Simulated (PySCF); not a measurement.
# The cost of calculations on C4H8FNSi2

C4H8FNSi2 has 16 atoms, and is taken here as neutral and with spin multiplicity 1. An NMR calculation at the PBE0/pcSseg-1 level (190 basis functions) took 67 s in PySCF, on 1 thread of an Intel Xeon at 2.5 GHz. Every run below took under five minutes.

Neighbour distances include: Si–Si 2.63 Å, Si–C 1.86 to 1.93 Å, C–F 1.39 Å, C–N 1.16 Å. TDDFT calculation with polarisability, computed with PySCF 2.14.0 (with in-house routines). Settings: def2-SVPD (235 functions); density fitting; continuum solvent, chloroform. ωB97X-D (6 singlets) took 1.7 min on 1 thread of an Intel Xeon at 2.5 GHz. Result: lowest singlet excitation 5.99 eV, HOMO–LUMO gap 10.51 eV.

The geometry is the same as above. NMR calculation, computed with PySCF 2.14.0 (with in-house routines). Settings: pcSseg-1 (190 functions); density fitting; continuum solvent, dimethylsulfoxide. PBE0 took 67 s on 1 thread of an Intel Xeon at 2.5 GHz. Result: mean C shielding 125.1 ppm, mean H shielding 27.88 ppm, HOMO–LUMO gap 6.89 eV.

Times are wall-clock times, each measured once on a host shared with other jobs, which makes it rough. Results belong to these settings; their convergence is not shown here.
